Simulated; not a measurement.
# C3H12B2OSi at 4 levels of theory: results, times and hardware

C3H12B2OSi (SMILES BOB[Si](C)(C)C) has 19 atoms, and is taken here as neutral and with spin multiplicity 1. A run at the CCSD(T)/def2-SVP level (162 basis functions) finished in 43 s, on 4 threads of an Arm Neoverse V2. Every run below took under a minute.

Neighbour distances include: Si–C 1.89 to 1.90 Å, B–Si 2.04 Å, B–O 1.33 to 1.34 Å, C–H 1.10 Å. Single points, computed with an electronic-structure code. Each run used 4 threads of an Arm Neoverse V2.

| Method | Basis | Energy (hartree) | Correlation energy (hartree) | HOMO–LUMO gap (eV) | Dipole (D) | Wall time | Notes |
| --- | --- | --- | --- | --- | --- | --- | --- |
| PBE0 | def2-SVPD (243 functions) | −535.35549 | – | 6.14 | 0.65 | 7.5 s | also forces |
| MP2 | def2-TZVPP (396 functions) | −535.04199 | −1.08995 | – | – | 11 s | 11 frozen orbitals |
| CCSD(T) | def2-SVP (162 functions) | −534.57217 | −0.99871 | – | – | 43 s | 11 frozen orbitals |

No ratio to PBE0/def2-SVPD is drawn for MP2/def2-TZVPP or CCSD(T)/def2-SVP, since the runs differ in settings.

Another geometry was used too. Neighbour distances include: Si–C 1.92 Å, B–Si 2.00 Å, B–O 1.29 to 1.30 Å, C–H 1.09 Å. Single point, computed with an electronic-structure code. Settings: def2-SVP (162 functions); no search from other starts. r²SCAN-D4 took 2.0 s on 4 threads of an Arm Neoverse V2. Result: energy −535.58272 hartree.

The CCSD(T)/def2-SVP run was launched with `dft run input.yaml --threads 4 --pin off --max-ram 7830MiB --events-out events.jsonl --progress --plain --runs-dir runs`.

Each time is the wall time of a single run on a host shared with other jobs, which makes it rough. The program was a development build of December 2026, and later builds may differ in speed. Unless noted, its times include a search for a lower state from other starts. Results belong to these settings; their convergence is not shown here.
